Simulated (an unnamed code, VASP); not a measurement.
# The cost of calculations on Ga3N3

The system is an interface cell of composition Ga3N3. A run at the HSE06 level (6 atoms, 4×4×2 k mesh) finished in the unnamed code, on one NVIDIA H100 GPU and 2 threads of an AMD EPYC 7R13 (Zen 3).

Cell: 6 atoms, edges of 3.181, 3.181 and 7.790 Å, angles of 90°, 90° and 120°. Single points with forces, populations and analysis of states, computed with the unnamed code. Settings: a 4×4×2 k mesh; no spin polarisation. Each run used one NVIDIA H100 GPU and 2 threads of an AMD EPYC 7R13 (Zen 3).
- r²SCAN (plane waves to 500 eV with PAW): gap 2.16 eV, largest force 0.006 eV/Å
- HSE06 (plane waves to 420 eV with PAW; also fields on a grid): gap 3.01 eV, largest force 0.004 eV/Å

The cell is the same as above. Single points with forces and stress, computed with VASP 6.6.1. Settings: no spin polarisation. Hardware for each run: 1 MPI rank on an AMD EPYC (Zen 5).
- PBEsol (plane waves to 520 eV with PAW (Ga_d, N); 6×6×3 mesh; also fields on a grid): 28 s; gap 1.72 eV, largest force 0.000 eV/Å
- r²SCAN (plane waves to 580 eV with PAW (Ga_d, N); 4×4×2 mesh): 86 s; gap 2.15 eV, largest force 0.006 eV/Å
- HSE06 (plane waves to 520 eV with PAW (Ga_d, N); 4×4×2 mesh): 30 min; gap 3.03 eV, largest force 0.004 eV/Å

No ratio to PBEsol is drawn for r²SCAN or HSE06, since the runs differ in settings. The times of r²SCAN and HSE06 include a first step with PBE, which took 17 s and 16 s.

The HSE06 (unnamed code) run was launched with `dft run in.yaml --threads 2 --pin off --max-ram 30400MiB --runs-dir r --events-out ev --progress --plain --backend cuda --devices 0, --max-vram 18GiB`.

Each time is the wall time of a single run on a shared host, where other jobs can slow it. Other jobs may have used the GPU too. The unnamed code was a development build of December 2026. Gaps lie between the cell's highest filled and lowest empty level on the k mesh. The results hold for the settings shown, and need not be converged.
